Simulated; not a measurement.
# SiNH2Te: results and run times by method

SiNH2Te has 5 atoms, and is taken here with a charge of −1 and with spin multiplicity 1. A run at the CCSD(T)/def2-TZVPPD level (178 basis functions) took 1.9 min, on 2 threads of an Arm Neoverse N1.

Neighbour distances: N–Te 2.50 Å, Si–N 1.57 Å, Te–H 1.65 to 1.76 Å. Single points, computed with an electronic-structure code. Settings: def2-TZVPPD (178 functions); core potential. Each run used 2 threads of an Arm Neoverse N1.
- PBE-D4: 3.8 s; energy −613.28307 hartree
- r²SCAN-D4: 7.5 s; energy −613.53718 hartree
- B3LYP-D4: 6.5 s; energy −613.61384 hartree
- PBE0-D4: 5.0 s; energy −613.31213 hartree, HOMO–LUMO gap 4.73 eV
- ωB97M-V: 18 s; energy −613.42052 hartree
- CCSD(T) (10 frozen orbitals): 1.9 min; energy −612.36548 hartree, correlation energy −0.84487 hartree

On like hardware and at like settings, r²SCAN-D4 took about 2.0 times as long as PBE-D4, ωB97M-V about 4.8 times and CCSD(T) about 30 times.

The CCSD(T) run was launched with `dft run in.yaml --threads 2 --pin off --events-out ev --progress --plain --max-ram 4352MiB`.

Times are wall-clock times, each measured once on a shared host, where other jobs can slow it. The times of the program are those of a development build of December 2026. Unless noted, its times include a search for a lower state from other starts. The results hold for the settings shown, and need not be converged.
